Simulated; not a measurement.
# What r²SCAN and CCSD(T) cost for C6H4O2

C6H4O2 (SMILES C#Cc1cc(O)co1) has 12 atoms, and is taken here as neutral and with spin multiplicity 1. A run at the CCSD(T)/def2-SVP level (132 basis functions) needed 86 s, on 2 threads of an Intel Xeon at 2.5 GHz (Skylake/Cascade Lake). Every run below took under five minutes.

Neighbour distances: C–O 1.35 to 1.36 Å, C–C 1.21 to 1.43 Å, O–H 0.96 Å, C–H 1.07 to 1.09 Å. Single points, run with an electronic-structure code. Each run used 2 threads of an Intel Xeon at 2.5 GHz (Skylake/Cascade Lake).

| Method | Basis | Energy (hartree) | Correlation energy (hartree) | Wall time | Notes |
| --- | --- | --- | --- | --- | --- |
| MP2 | def2-TZVPP (304 functions) | −380.68954 | −1.39198 | 41 s | 8 frozen orbitals |
| CCSD(T) | def2-SVP (132 functions) | −380.06740 | −1.20793 | 86 s | 8 frozen orbitals |

No cost ratio is given, since the runs differ in settings.

Another geometry was used too. Neighbour distances: C–O 1.35 to 1.36 Å, C–C 1.20 to 1.42 Å, O–H 0.96 Å, C–H 1.05 to 1.07 Å. Single point, run with an electronic-structure code. Settings: def2-SVP (132 functions); no search from other starts. r²SCAN-D4 took 4.2 s on 2 threads of an Intel Xeon at 2.5 GHz (Skylake/Cascade Lake). Result: energy −380.89477 hartree, HOMO–LUMO gap 3.84 eV.

The CCSD(T)/def2-SVP run was launched with `dft run input.yaml --threads 2 --pin off --max-ram 5220MiB --events-out events.jsonl --progress --plain --runs-dir runs`.

Each time is the wall time of a single run on a host shared with other jobs, which makes it rough. The program was a development build of December 2026, and later builds may differ in speed. Unless noted, its times include a search for a lower state from other starts. The results hold for the settings shown, and need not be converged.
